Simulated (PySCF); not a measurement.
# C3H6NS: results and run times by method

C3H6NS (SMILES NCC=C[S-]) has 11 atoms, and is taken here with a charge of −1 and with spin multiplicity 1. An NMR calculation at the PBE0/pcSseg-1 level (122 basis functions) needed 19 s in PySCF, on 1 thread of an Intel Xeon at 2.5 GHz. Every run below took under five minutes.

Neighbour distances include: C–S 1.70 Å, C–N 1.48 Å, C–C 1.34 to 1.49 Å, N–H 1.02 Å. Single point, run with PySCF 2.14.0. Settings: ANO-RCC-VDZP (104 functions); sfX2C. B3LYP took 68 s on 1 thread of an Arm Neoverse V1. Result: energy −572.14320 hartree, HOMO–LUMO gap 3.29 eV.

The highest filled level lies above zero in at least one run, where the extra charge is then held only by the finite basis.

Another geometry was used too. Neighbour distances include: C–S 1.64 Å, C–N 1.47 Å, C–C 1.38 to 1.49 Å, N–H 1.00 to 1.02 Å. The geometry need not be a minimum. NMR calculation, run with PySCF 2.14.0 (with in-house routines). Settings: pcSseg-1 (122 functions); density fitting. PBE0 took 19 s on 1 thread of an Intel Xeon at 2.5 GHz. Result: mean C shielding 72.0 ppm, mean H shielding 28.75 ppm, HOMO–LUMO gap 5.01 eV.

The B3LYP/ANO-RCC-VDZP run was launched with `OMP_NUM_THREADS=1 python calc.py`.

Each time is the wall time of a single run on a shared host, where other jobs can slow it. The results hold for the settings shown, and need not be converged.
